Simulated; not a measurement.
# What r²SCAN and CCSD(T) cost for CH5LiO2Si

CH5LiO2Si (SMILES [Li][O][SiH](C)O) has 10 atoms, and is taken here as neutral and with spin multiplicity 1. A run at the CCSD(T)/def2-SVP level (94 basis functions) took 18 s, on 2 threads of an AMD EPYC (Zen 3). Every run below took under a minute.

Neighbour distances include: Si–O 1.61 to 1.68 Å, Si–C 1.87 Å, Li–O 1.62 Å, Si–H 1.50 Å. Single points, computed with an electronic-structure code. Each one ran with 2 threads of an AMD EPYC (Zen 3).
- PBE0 (def2-TZVPD, 222 functions; also forces): 27 s; energy −488.47680 hartree, HOMO–LUMO gap 5.50 eV, dipole 7.52 D
- MP2 (def2-TZVPP, 224 functions; 8 frozen orbitals): 14 s; energy −487.97230 hartree, correlation energy −0.82517 hartree
- CCSD(T) (def2-SVP, 94 functions; 8 frozen orbitals): 18 s; energy −487.46697 hartree, correlation energy −0.67345 hartree

No ratio to PBE0/def2-TZVPD is drawn for MP2/def2-TZVPP or CCSD(T)/def2-SVP, since the runs differ in settings.

Another geometry was used too. Neighbour distances include: Si–O 1.60 to 1.64 Å, Si–C 1.89 Å, Li–O 1.59 Å, Si–H 1.47 Å. Single point, run with an electronic-structure code. Settings: def2-SVP (94 functions); no search from other starts. r²SCAN-D4 took 5.4 s on 2 threads of an AMD EPYC (Zen 3). Result: energy −488.34726 hartree.

The CCSD(T)/def2-SVP run was launched with `dft run input.yaml --threads 2 --pin off --max-ram 4350MiB --events-out events.jsonl --progress --plain --runs-dir runs`.

Times are wall-clock times, each measured once on a shared host, where other jobs can slow it. The program was a development build of December 2026, and later builds may differ in speed. Unless noted, its times include a search for a lower state from other starts. The results hold for the settings shown, and need not be converged.
